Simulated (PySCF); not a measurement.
The cost of calculations on NoSF

NoSF has 3 atoms, and is taken here with a charge of −1 and with spin multiplicity 1. A run at the TPSS level (119 basis functions) finished in 12 s in PySCF, on 2 threads of an Arm Neoverse V2, building on an earlier run. Every run below took under a minute.

Neighbour distances: No–S 2.47 Å, No–F 2.12 Å. Single points with forces, run with PySCF 2.14.0. Settings: No Stuttgart RSC 1997 with ECP60, S def2-SVP, F def2-SVP (119 functions); density fitting; started from an earlier run. Each one ran with 2 threads of an Arm Neoverse V2.

Method  Energy (hartree)  HOMO–LUMO gap (eV)  Wall time
revPBE  −1446.77814       0.42                9.8 s
TPSS    −1446.50779       0.47                12 s

No ratio is drawn from the two times, because of a start from an earlier run. The highest filled level lies above zero in at least one run, where the extra charge is then held only by the finite basis.

The TPSS run was launched with:
    OMP_NUM_THREADS=2 python run.py

Each time is the wall time of a single run on a shared host, where other jobs can slow it. The results hold for the settings shown, and need not be converged.
